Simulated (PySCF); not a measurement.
C7H11N2: results and run times by method

C7H11N2 (SMILES NCc1ccc([NH3+])cc1) has 20 atoms, and is taken here with a charge of +1 and with spin multiplicity 1. An NMR calculation at the PBE0/pcSseg-1 level (208 basis functions) finished in 29 s in PySCF, on 1 thread of an Arm Neoverse V2.

Neighbour distances: C–N 1.44 to 1.48 Å, C–C 1.39 to 1.51 Å, N–H 1.02 to 1.03 Å, C–H 1.09 to 1.11 Å. TDDFT calculation with polarisability, run with PySCF 2.14.0 (with in-house routines). Settings: def2-SVPD (268 functions); density fitting; continuum solvent, water. CAM-B3LYP (6 singlets) took 65 s on 1 thread of an Arm Neoverse V2. Result: lowest singlet excitation 5.37 eV, HOMO–LUMO gap 8.67 eV.

The geometry is the same as above. NMR calculation, run with PySCF 2.14.0 (with in-house routines). Settings: pcSseg-1 (208 functions); density fitting; continuum solvent, water. PBE0 took 29 s on 1 thread of an Arm Neoverse V2. Result: mean C shielding 61.6 ppm, mean H shielding 25.57 ppm, HOMO–LUMO gap 6.18 eV.

Times are wall-clock times, each measured once on a shared host, where other jobs can slow it. Results belong to these settings; their convergence is not shown here.
